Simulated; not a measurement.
# The cost of calculations on W23GaS47

The system is a supercell of composition W23GaS47 with a charge of +1 per cell. A run at the HSE06 level (71 atoms, 1×1×1 shifted k mesh) finished in 92 s, on one NVIDIA H100 GPU and 4 threads of an AMD EPYC 7R13 (Zen 3), building on an earlier run.

Cell: 71 atoms, edges of 10.833, 10.833 and 12.165 Å, angles of 90°, 90° and 120°, 17.41 Å³ per atom. Single points with forces, computed with an electronic-structure code. Settings: spin-polarised; total moment held. Each run used one NVIDIA H100 GPU and 4 threads of an AMD EPYC 7R13 (Zen 3).
- PBE (plane waves to 420 eV with PAW (an earlier set); 2×2×2 shifted mesh; started from an earlier run; also populations, field gradients and analysis of states): 29 s; no gap, largest force 0.163 eV/Å, net moment 2.00 μB
- r²SCAN (plane waves to 500 eV with PAW (an earlier set); 2×2×2 shifted mesh): 34 s; gap 0.07 eV, largest force 0.384 eV/Å, net moment 2.00 μB
- HSE06 (plane waves to 420 eV with PAW (an earlier set); 1×1×1 shifted mesh; started from an earlier run; also populations, field gradients and analysis of states): 92 s; largest force 0.536 eV/Å

No ratio to PBE is drawn for r²SCAN or HSE06, since the runs differ in settings. At one k point in this cell, the results of HSE06 may be off.

Times are wall-clock times, each measured once on a host shared with other jobs, which makes it rough. Other jobs may have used the GPU too. The program was a development build of December 2026, and later builds may differ in speed. With spin, its times can include a search for a lower state. Gaps lie between the cell's highest filled and lowest empty level on the k mesh. Results belong to these settings; their convergence is not shown here.
